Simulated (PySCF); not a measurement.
# C5H8O4 at 2 levels of theory: results, times and hardware

C5H8O4 (SMILES CC(=O)OC1COCO1) has 17 atoms, and is taken here as neutral and with spin multiplicity 1. An NMR calculation at the PBE0/pcSseg-1 level (193 basis functions) needed 21 s in PySCF, on 1 thread of an Intel Xeon 6975P-C (Granite Rapids). Every run below took under a minute.

Neighbour distances: C–O 1.20 to 1.42 Å, C–C 1.50 to 1.55 Å, C–H 1.09 to 1.11 Å. NMR calculation, run with PySCF 2.14.0 (with in-house routines). Settings: pcSseg-1 (193 functions); density fitting. PBE0 took 21 s on 1 thread of an Intel Xeon 6975P-C (Granite Rapids). Result: mean C shielding 93.4 ppm, mean H shielding 27.70 ppm, HOMO–LUMO gap 8.03 eV.

Another geometry was used too. Neighbour distances: C–O 1.20 to 1.45 Å, C–C 1.51 to 1.55 Å, C–H 1.09 to 1.11 Å. NMR calculation, computed with PySCF 2.14.0 (with in-house routines). Settings: pcSseg-1 (193 functions); density fitting; continuum solvent, methanol. KT3 took 19 s on 1 thread of an Intel Xeon 6975P-C (Granite Rapids). Result: mean C shielding 89.5 ppm, mean H shielding 27.43 ppm, HOMO–LUMO gap 5.36 eV.

Each time is the wall time of a single run on a shared host, where other jobs can slow it. The results hold for the settings shown, and need not be converged.
